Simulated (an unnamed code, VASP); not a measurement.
The cost of calculations on In2AlN3

The system is a crystal of composition In2AlN3. A run at the HSE06 level (6 atoms, 6×6×2 k mesh) finished in 50 s in the unnamed code, on 4 threads of an Arm Neoverse V1.

Cell: 6 atoms, space group P3m1, edges of 3.379, 3.379 and 8.384 Å, angles of 90°, 90° and 120°, 13.82 Å³ per atom. Single points with forces, stress and bands on a path, run with the unnamed code. Settings: no spin polarisation. Each one ran with 4 threads of an Arm Neoverse V1.

Method  Basis        k mesh   Gap (eV)  Pressure (GPa)  Largest force (eV/Å)  Wall time  Notes
PBE     PAW, 420 eV  12×12×4  0.36      4.0             0.142                 6.0 s
r²SCAN  PAW, 500 eV  12×12×4  0.68      0.0             0.004                 12 s       also fields on a grid
HSE06   PAW, 420 eV  6×6×2    1.36      −1.2            0.143                 50 s       also fields on a grid
PBE0    PAW, 420 eV  6×6×2    2.02      −1.3            0.151                 48 s

No ratio to PBE is drawn for r²SCAN, HSE06 or PBE0, since the runs differ in settings.

Starting cell: 6 atoms, space group P3m1, edges of 3.411, 3.411 and 8.451 Å, angles of 90°, 90° and 120°, 14.19 Å³ per atom. Relaxation of cell and atoms, run with VASP 6.6.1. Settings: plane waves to 660 eV with PAW (Al, In_d, N); a 12×12×4 k mesh; no spin polarisation. r²SCAN result: relaxed volume 13.84 Å³/atom, gap 0.69 eV.

The HSE06 run was launched with:
    dft run input.yaml --threads 4 --pin off --max-ram 6451MiB --backend cpu --events-out ev --progress --plain --runs-dir out

Each time is the wall time of a single run on a host shared with other jobs, which makes it rough. The times of the unnamed code are those of a development build of December 2026. Gaps are read on the k mesh, which can miss the band edges. The results hold for the settings shown, and need not be converged.
